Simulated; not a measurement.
# How long does RPA@PBE take for C21H4F8N4OOs?

C21H4F8N4OOs has 39 atoms, and is taken here as neutral and with spin multiplicity 1. A run at the RPA@PBE/def2-SVP level (528 basis functions) finished in 13 s, on one NVIDIA H100 GPU and 4 threads of an AMD EPYC 7R13 (Zen 3), building on an earlier run. Every run below took under a minute.

Neighbour distances include: Os–N 2.06 Å, Os–C 1.80 Å, C–F 1.32 Å, C–O 1.17 Å. Single points, computed with an electronic-structure code. Settings: no search from other starts; core potential; started from an earlier run. Each one ran with one NVIDIA H100 GPU and 4 threads of an AMD EPYC 7R13 (Zen 3).

| Method | Basis | Energy (hartree) | Correlation energy (hartree) | HOMO–LUMO gap (eV) | Dipole (D) | Wall time | Notes |
| --- | --- | --- | --- | --- | --- | --- | --- |
| PBE-D4 | def2-TZVP (1118 functions) | −1985.29398 | – | 1.79 | 1.95 | 10 s | density fitting; also forces |
| r²SCAN-D4 | def2-TZVP (1118 functions) | −1986.34939 | – | 2.04 | – | 9.5 s | density fitting |
| PBE0-D4 | def2-TZVP (1118 functions) | −1985.21215 | – | 3.40 | 1.98 | 10 s | density fitting; also forces |
| MP2 | def2-SVP (528 functions) | −1979.49707 | −5.42895 | – | – | 9.5 s | 34 frozen orbitals |
| RPA@PBE | def2-SVP (528 functions) | −1981.56414 | −7.83015 | – | – | 13 s | 34 frozen orbitals |

No ratio to PBE-D4/def2-TZVP is drawn for the higher levels, because of different settings or a start from an earlier run.

The RPA@PBE/def2-SVP run was launched with `dft run in.yaml --threads 4 --pin off --events-out ev --progress --plain --max-ram 46080MiB --backend cuda --devices 0, --max-vram 37GiB`.

Times are wall-clock times, each measured once on a shared host, where other jobs can slow it. Other jobs may have used the GPU too. The times of the program are those of a development build of December 2026. The results hold for the settings shown, and need not be converged.
